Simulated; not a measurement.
# How long does r²SCAN take for C3H4Be?

C3H4Be (SMILES [CH+]1[Be-]2[CH2][CH]12) has 8 atoms, and is taken here as neutral and with spin multiplicity 1. A run at the r²SCAN-D4/def2-SVP level (71 basis functions) took 1.8 s, on 1 thread of an Arm Neoverse V2. Every run below took under ten seconds.

Neighbour distances: C–C 1.34 to 1.51 Å, Be–C 1.66 to 1.94 Å, C–H 1.08 to 1.09 Å. Single points, computed with an electronic-structure code. Each one ran with 1 thread of an Arm Neoverse V2.

| Method | Basis | Energy (hartree) | Wall time | Notes |
| --- | --- | --- | --- | --- |
| r²SCAN-D4 | def2-SVP (71 functions) | −131.19858 | 1.8 s | no search from other starts |
| HF | STO-3G (24 functions) | −128.87761 | 0.12 s |  |

No cost ratio is given, since the runs differ in settings.

The r²SCAN-D4/def2-SVP run was launched with `dft run input.yaml --threads 1 --pin off --max-ram 2610MiB --events-out events.jsonl --progress --plain --runs-dir runs`.

Each time is the wall time of a single run on a shared host, where other jobs can slow it. The program was a development build of December 2026, and later builds may differ in speed. Unless noted, its times include a search for a lower state from other starts. The results hold for the settings shown, and need not be converged.
